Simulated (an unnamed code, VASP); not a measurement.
# C6S6O6: results and run times by method

The system is a disordered cell of composition C6S6O6. A relaxation of the atoms at the r²SCAN-D3(BJ) level (18 atoms, 1×1×1 k mesh) finished in 1.7 min in the unnamed code, on 2 threads of an Intel Xeon 6975P-C (Granite Rapids).

Starting cell: 18 atoms, edges of 8.651 Å, angles of 90°, 35.97 Å³ per atom. Relaxation of the atoms, computed with the unnamed code. Settings: plane waves to 500 eV with PAW; a 1×1×1 k mesh; no spin polarisation. r²SCAN-D3(BJ) took 1.7 min on 2 threads of an Intel Xeon 6975P-C (Granite Rapids). Result: gap 5.52 eV.

Another structure of this composition: 18 atoms, edges of 7.926 Å, angles of 90°, 27.67 Å³ per atom. Single point with forces and stress, computed with VASP 6.6.1. Settings: plane waves to 1000 eV with PAW (C_h, O_h, S); a 1×1×1 k mesh; no spin polarisation; PBE. Result: pressure 0.1 GPa, largest force 0.333 eV/Å.

The r²SCAN-D3(BJ) run was launched with `dft run input.yaml --threads 2 --pin off --max-ram 5120MiB --backend cpu --events-out ev --progress --plain --runs-dir out`.

Times are wall-clock times, each measured once on a host shared with other jobs, which makes it rough. The unnamed code was a development build of December 2026, and later builds may differ in speed. Gaps lie between the cell's highest filled and lowest empty level on the k mesh. The 1×1×1 mesh is coarse, and a denser one would cost more. Results belong to these settings; their convergence is not shown here.
